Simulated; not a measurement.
# Timings for AlBH5S: PBE, CCSD(T) and more

AlBH5S has 8 atoms, and is taken here with a charge of +1 and with spin multiplicity 1. A run at the CCSD(T)/def2-TZVPP level (185 basis functions) took 22 s, on 2 threads of an Arm Neoverse V2. Every run below took under a minute.

Neighbour distances include: B–S 1.87 Å, Al–B 2.16 Å, S–H 1.35 Å, Al–H 1.57 Å. Single points, computed with an electronic-structure code. Settings: def2-TZVPP (185 functions). Each run used 2 threads of an Arm Neoverse V2.

| Method | Energy (hartree) | Correlation energy (hartree) | HOMO–LUMO gap (eV) | Wall time | Notes |
| --- | --- | --- | --- | --- | --- |
| PBE-D4 | −667.81148 | – | – | 1.6 s |  |
| r²SCAN-D4 | −668.09324 | – | – | 3.4 s |  |
| B3LYP-D4 | −668.22886 | – | – | 1.9 s |  |
| PBE0-D4 | −667.87762 | – | 4.91 | 2.1 s |  |
| ωB97M-V | −668.09954 | – | – | 7.5 s |  |
| CCSD(T) | −667.18524 | −0.41570 | – | 22 s | 11 frozen orbitals |

At the same numerical settings on the same kind of machine, r²SCAN-D4 took about 2.1 times as long as PBE-D4, ωB97M-V about 4.6 times and CCSD(T) about 13 times.

The CCSD(T) run was launched with `dft run in.yaml --threads 2 --pin off --events-out ev --progress --plain --max-ram 4352MiB`.

Times are wall-clock times, each measured once on a shared host, where other jobs can slow it. The program was a development build of December 2026, and later builds may differ in speed. Unless noted, its times include a search for a lower state from other starts. The results hold for the settings shown, and need not be converged.
